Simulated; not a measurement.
# C2H2S2: results and run times by method

C2H2S2 has 6 atoms, and is taken here with a charge of +1 and with spin multiplicity 2. A run at the CCSD(T)/def2-TZVPP level (174 basis functions) finished in 4.4 min, on 2 threads of an Arm Neoverse N1. Every run below took under five minutes.

Neighbour distances include: S–S 2.05 Å, C–S 1.68 Å, C–C 1.21 Å, S–H 1.35 Å. Single points, computed with an electronic-structure code. Settings: unrestricted. Hardware for each run: 2 threads of an Arm Neoverse N1.

| Method | Basis | Energy (hartree) | Correlation energy (hartree) | Wall time | Notes |
| --- | --- | --- | --- | --- | --- |
| PBE-D4 | def2-TZVPP (174 functions) | −873.01675 | – | 9.5 s |  |
| r²SCAN-D4 | def2-TZVPP (174 functions) | −873.34650 | – | 20 s |  |
| B3LYP-D4 | def2-TZVPP (174 functions) | −873.48865 | – | 16 s |  |
| PBE0-D4 | def2-TZVPP (174 functions) | −873.07322 | – | 13 s |  |
| ωB97M-V | def2-TZVPP (174 functions) | −873.36830 | – | 35 s |  |
| B2PLYP | def2-TZVPP (174 functions) | −873.12222 | – | 16 s | 12 frozen orbitals |
| MP2 | def2-QZVPP (314 functions) | −872.30622 | −0.64457 | 96 s | 12 frozen orbitals |
| CCSD(T) | def2-TZVPP (174 functions) | −872.31934 | −0.68337 | 4.4 min | 12 frozen orbitals |

No ratio to PBE-D4/def2-TZVPP is drawn for the higher levels, because of different settings or searches for a lower state. ⟨S²⟩ of the unrestricted determinant reaches 0.93, against 0.75 for a pure spin state.

The CCSD(T)/def2-TZVPP run was launched with `dft run in.yaml --threads 2 --pin off --events-out ev --progress --plain --max-ram 4352MiB`.

Times are wall-clock times, each measured once on a shared host, where other jobs can slow it. The program was a development build of December 2026, and later builds may differ in speed. Unless noted, its times include a search for a lower state from other starts. Results belong to these settings; their convergence is not shown here.
